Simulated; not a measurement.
# TiRu6 at 2 levels of theory: results, times and hardware

The system is a crystal of composition TiRu6. A run at the r²SCAN level (7 atoms, 12×12×2 k mesh) finished in 50 s, on 1 thread of an Intel Xeon at 2.5 GHz (Skylake/Cascade Lake). Every run below took under a minute.

Starting cell: 7 atoms, space group P-3m1, edges of 2.632, 2.632 and 15.040 Å, angles of 90°, 90° and 120°, 12.89 Å³ per atom. Relaxation of cell and atoms, computed with an electronic-structure code. Settings: plane waves to 420 eV with PAW; a 7×7×1 k mesh; no spin polarisation. PBE took 34 s on 1 thread of an Intel Xeon at 2.5 GHz (Skylake/Cascade Lake). Result: relaxed volume 14.13 Å³/atom, no gap.

Another cell: 7 atoms, space group P-3m1, edges of 2.730, 2.730 and 15.317 Å, angles of 90°, 90° and 120°, 14.13 Å³ per atom. Single point with forces and stress, run with an electronic-structure code. Settings: plane waves to 500 eV with PAW; a 12×12×2 k mesh; no spin polarisation. r²SCAN took 50 s on 1 thread of an Intel Xeon at 2.5 GHz (Skylake/Cascade Lake). Result: no gap, pressure −5.4 GPa, largest force 0.073 eV/Å.

The r²SCAN run was launched with `dft run input.yaml --threads 1 --pin off --max-ram 2560MiB --backend cpu --events-out ev --progress --plain --runs-dir out`.

Each time is the wall time of a single run on a host shared with other jobs, which makes it rough. The program was a development build of December 2026, and later builds may differ in speed. Results belong to these settings; their convergence is not shown here.
